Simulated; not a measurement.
The cost of calculations on C2H11InSSi2

C2H11InSSi2 has 17 atoms, and is taken here with a charge of +1 and with spin multiplicity 2. A run at the CCSD(T)/def2-TZVPP level (392 basis functions) finished in 3.5 min, on one NVIDIA H100 GPU and 2 threads of an AMD EPYC 7R13 (Zen 3).

Neighbour distances include: In–S 2.82 Å, In–Si 3.08 Å, In–C 2.22 Å, Si–S 2.20 Å. Single points, computed with an electronic-structure code. Settings: unrestricted; core potential. Each one ran with one NVIDIA H100 GPU and 2 threads of an AMD EPYC 7R13 (Zen 3).

Method     Basis                       Energy (hartree)  Correlation energy (hartree)  Wall time  Notes
PBE-D4     def2-TZVPP (392 functions)  −1249.33343       –                             9.0 s
r²SCAN-D4  def2-TZVPP (392 functions)  −1249.85532       –                             11 s
B3LYP-D4   def2-TZVPP (392 functions)  −1250.06664       –                             9.5 s
PBE0-D4    def2-TZVPP (392 functions)  −1249.43429       –                             8.5 s
ωB97M-V    def2-TZVPP (392 functions)  −1249.71498       –                             16 s
B2PLYP     def2-TZVPP (392 functions)  −1249.22782       –                             13 s       21 frozen orbitals
MP2        def2-QZVPP (736 functions)  −1247.85083       −1.28802                      16 s       21 frozen orbitals
CCSD(T)    def2-TZVPP (392 functions)  −1247.70292       −1.17471                      3.5 min    21 frozen orbitals

No ratio to PBE-D4/def2-TZVPP is drawn for the higher levels, because of different settings or searches for a lower state.

The CCSD(T)/def2-TZVPP run was launched with:
    dft run in.yaml --threads 2 --pin off --events-out ev --progress --plain --max-ram 22528MiB --backend cuda --devices 0, --max-vram 18GiB

Times are wall-clock times, each measured once on a host shared with other jobs, which makes it rough. Other jobs may have used the GPU too. The times of the program are those of a development build of December 2026. Unless noted, its times include a search for a lower state from other starts. Results belong to these settings; their convergence is not shown here.
